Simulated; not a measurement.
# The cost of calculations on Si10PO24

The system is a supercell of composition Si10PO24. A run at the HSE06 level (35 atoms, 1×1×1 shifted k mesh) needed 97 s, on 8 threads of an Arm Neoverse V2, building on an earlier run. Every run below took under five minutes.

Cell: 35 atoms, edges of 7.454, 7.454 and 10.042 Å, angles of 70.3°, 70.3° and 71.4°, 13.75 Å³ per atom. Single points with forces, computed with an electronic-structure code. Settings: a 1×1×1 shifted k mesh; spin-polarised; total moment held. Hardware for each run: 8 threads of an Arm Neoverse V2.

| Method | Basis | Gap (eV) | Largest force (eV/Å) | Net moment (μB) | Wall time | Notes |
| --- | --- | --- | --- | --- | --- | --- |
| LDA | PAW (an earlier set), 420 eV | 0.09 | 0.655 | 1.00 | 9.2 s |  |
| PBE | PAW (an earlier set), 550 eV | 0.56 | 0.021 | 1.00 | 11 s |  |
| r²SCAN | PAW (an earlier set), 500 eV | 1.40 | 1.112 | 1.00 | 16 s |  |
| HSE06 | PAW (an earlier set), 420 eV | 2.87 | 1.587 | 1.00 | 97 s | started from an earlier run; also populations, field gradients and analysis of states |

No ratio to PBE is drawn for r²SCAN or HSE06, since the runs differ in settings. The gap is 2.78 eV wider with HSE06 than with LDA.

The HSE06 run was launched with `dft run input.yaml --threads 8 --pin off --max-ram 19783MiB --backend cpu --events-out ev --progress --plain --runs-dir out`.

Each time is the wall time of a single run on a shared host, where other jobs can slow it. The program was a development build of December 2026, and later builds may differ in speed. With spin, its times can include a search for a lower state. Gaps lie between the cell's highest filled and lowest empty level on the k mesh. The 1×1×1 mesh is coarse, and a denser one would cost more. The results hold for the settings shown, and need not be converged.
